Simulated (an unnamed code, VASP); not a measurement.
# Sn10Ge22: results and run times by method

The system is an interface cell of composition Sn10Ge22. A run at the HSE06 level (32 atoms, 4×3×1 k mesh) finished in 41 s in the unnamed code, on one NVIDIA GB200 GPU and 8 threads of an Arm Neoverse V2.

Cell: 32 atoms, edges of 4.013, 5.676 and 35.767 Å, angles of 90°. Single point with forces, populations and analysis of states, run with the unnamed code. Settings: plane waves to 420 eV with PAW; a 4×3×1 k mesh; no spin polarisation. HSE06 took 41 s on one NVIDIA GB200 GPU and 8 threads of an Arm Neoverse V2. Result: no gap, largest force 0.114 eV/Å.

Another structure of this composition: 32 atoms, edges of 4.013, 5.676 and 34.779 Å, angles of 90°. Single point with forces, stress and fields on a grid, computed with VASP 6.6.1. Settings: plane waves to 410 eV with PAW (Ge_d, Sn_d); a 6×4×1 k mesh; no spin polarisation; PBEsol with 1 MPI rank on an Intel Xeon (Emerald Rapids). Result: no gap, largest force 4.326 eV/Å.

The forces show that the atoms are well away from equilibrium.

The HSE06 run was launched with `dft run in.yaml --threads 8 --pin off --max-ram 118750MiB --runs-dir r --events-out ev --progress --plain --backend cuda --devices 0, --max-vram 170GiB`.

Each time is the wall time of a single run on a host shared with other jobs, which makes it rough. Other jobs may have used the GPU too. The unnamed code was a development build of December 2026, and later builds may differ in speed. Results belong to these settings; their convergence is not shown here.
